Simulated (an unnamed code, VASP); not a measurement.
How long does HSE06 take for Ga4SbAs3?

The system is a periodic cell of composition Ga4SbAs3. A run at the HSE06 level (64 atoms, 1×1×1 k mesh) needed 84 s in the unnamed code, on one NVIDIA GB300 GPU and 8 threads of an Arm Neoverse V2.

Cell: 64 atoms, space group P1, edges of 11.563 Å, angles of 90°, 24.16 Å³ per atom. Single points with forces, populations and analysis of states, computed with the unnamed code. Settings: a 1×1×1 k mesh; no spin polarisation. Each one ran with one NVIDIA GB300 GPU and 8 threads of an Arm Neoverse V2.

Method  Basis        Gap (eV)  Largest force (eV/Å)  Wall time
r²SCAN  PAW, 500 eV  0.60      0.040                 11 s
HSE06   PAW, 420 eV  1.05      0.031                 84 s

No ratio is drawn from the two times, since the runs differ in settings.

The cell is the same as above. Single points with forces and stress, computed with VASP 6.6.1. Settings: plane waves to 520 eV with PAW (As, Ga_d, Sb); no spin polarisation.

Method  k mesh         Gap (eV)  Pressure (GPa)  Largest force (eV/Å)  Hardware                                         Notes
PBEsol  1×1×1 shifted  1.27      0.1             0.012                 4 MPI ranks, AMD EPYC 7R43 (Zen 3)
r²SCAN  1×1×1          –         0.4             0.038                 1 MPI rank, Intel Xeon Platinum 8175M (Skylake)  also fields on a grid

r²SCAN includes a first step with PBE.

The HSE06 run was launched with:
    dft run in.yaml --threads 8 --pin off --max-ram 118750MiB --runs-dir r --events-out ev --progress --plain --backend cuda --devices 0,

Times are wall-clock times, each measured once on a shared host, where other jobs can slow it. Other jobs may have used the GPU too. The unnamed code was a development build of December 2026, and later builds may differ in speed. Gaps are read on the k mesh, which can miss the band edges. Results belong to these settings; their convergence is not shown here.
